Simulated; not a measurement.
# How long does CCSD(T) take for Si3H3ClF?

Si3H3ClF has 8 atoms, and is taken here with a charge of +1 and with spin multiplicity 1. A run at the CCSD(T)/def2-SVP level (101 basis functions) needed 4.2 s, on 2 threads of an Intel Xeon 6975P-C (Granite Rapids). Every run below took under ten seconds.

Neighbour distances: Si–Cl 2.24 to 2.32 Å, Si–Si 2.37 to 2.39 Å, Si–F 1.61 Å, Si–H 1.49 Å. Single points, computed with an electronic-structure code. Each one ran with 2 threads of an Intel Xeon 6975P-C (Granite Rapids).

| Method | Basis | Energy (hartree) | Correlation energy (hartree) | HOMO–LUMO gap (eV) | Wall time | Notes |
| --- | --- | --- | --- | --- | --- | --- |
| PBE0 | def2-TZVPD (242 functions) | −1429.56939 | – | 3.52 | 6.6 s | also forces |
| MP2 | def2-TZVPP (241 functions) | −1428.10888 | −0.75023 | – | 5.7 s | 21 frozen orbitals |
| CCSD(T) | def2-SVP (101 functions) | −1427.39858 | −0.64603 | – | 4.2 s | 21 frozen orbitals |

No ratio to PBE0/def2-TZVPD is drawn for MP2/def2-TZVPP or CCSD(T)/def2-SVP, since the runs differ in settings.

The CCSD(T)/def2-SVP run was launched with `dft run input.yaml --threads 2 --pin off --max-ram 4350MiB --events-out events.jsonl --progress --plain --runs-dir runs`.

Times are wall-clock times, each measured once on a shared host, where other jobs can slow it. The times of the program are those of a development build of December 2026. Unless noted, its times include a search for a lower state from other starts. Results belong to these settings; their convergence is not shown here.
